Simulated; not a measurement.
# The cost of calculations on ZrSi47C47

The system is a supercell of composition ZrSi47C47 with a charge of +2 per cell. A run at the HSE06 level (95 atoms, 1×1×1 shifted k mesh) needed 3.6 min, on 8 threads of an Arm Neoverse V1. Every run below took under five minutes.

Cell: 95 atoms, edges of 10.718, 10.718 and 10.129 Å, angles of 90°, 90° and 120°, 10.61 Å³ per atom. Single points with forces, run with an electronic-structure code. Settings: a 1×1×1 shifted k mesh; no spin polarisation. Each one ran with 8 threads of an Arm Neoverse V1.

| Method | Basis | Gap (eV) | Largest force (eV/Å) | Wall time |
| --- | --- | --- | --- | --- |
| r²SCAN | PAW (an earlier set), 500 eV | 1.78 | 0.194 | 18 s |
| HSE06 | PAW (an earlier set), 420 eV | 2.34 | 0.488 | 3.6 min |

No ratio is drawn from the two times, since the runs differ in settings.

The HSE06 run was launched with `dft run input.yaml --threads 8 --pin off --max-ram 19783MiB --backend cpu --events-out ev --progress --plain --runs-dir out`.

Times are wall-clock times, each measured once on a host shared with other jobs, which makes it rough. The times of the program are those of a development build of December 2026. Gaps lie between the cell's highest filled and lowest empty level on the k mesh. The results hold for the settings shown, and need not be converged.
